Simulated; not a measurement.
# CH4ClGeNSi at 3 levels of theory: results, times and hardware

CH4ClGeNSi (SMILES N#C[SiH2][GeH2][Cl]) has 9 atoms, and is taken here as neutral and with spin multiplicity 1. A run at the CCSD(T)/def2-SVP level (116 basis functions) finished in 12 s, on 2 threads of an Intel Xeon 6975P-C (Granite Rapids).

Neighbour distances include: Ge–Cl 2.18 Å, Ge–Si 2.38 Å, Si–C 1.86 Å, C–N 1.17 Å. Single points, run with an electronic-structure code. Each one ran with 2 threads of an Intel Xeon 6975P-C (Granite Rapids).

| Method | Basis | Energy (hartree) | Correlation energy (hartree) | Wall time | Notes |
| --- | --- | --- | --- | --- | --- |
| MP2 | def2-TZVPP (250 functions) | −2919.45195 | −0.89878 | 8.1 s | 21 frozen orbitals |
| CCSD(T) | def2-SVP (116 functions) | −2918.71346 | −0.79797 | 12 s | 21 frozen orbitals |

No ratio is drawn from the two times, since the runs differ in settings.

Another geometry was used too. Neighbour distances include: Ge–Cl 2.11 Å, Ge–Si 2.36 Å, Si–C 1.87 Å, C–N 1.15 Å. Single point, computed with an electronic-structure code. Settings: def2-SVP (116 functions); no search from other starts. r²SCAN-D4 took 1.9 s on 2 threads of an Intel Xeon 6975P-C (Granite Rapids). Result: energy −2921.29958 hartree, HOMO–LUMO gap 5.98 eV.

The CCSD(T)/def2-SVP run was launched with `dft run input.yaml --threads 2 --pin off --max-ram 5220MiB --events-out events.jsonl --progress --plain --runs-dir runs`.

Times are wall-clock times, each measured once on a shared host, where other jobs can slow it. The times of the program are those of a development build of December 2026. Unless noted, its times include a search for a lower state from other starts. Results belong to these settings; their convergence is not shown here.
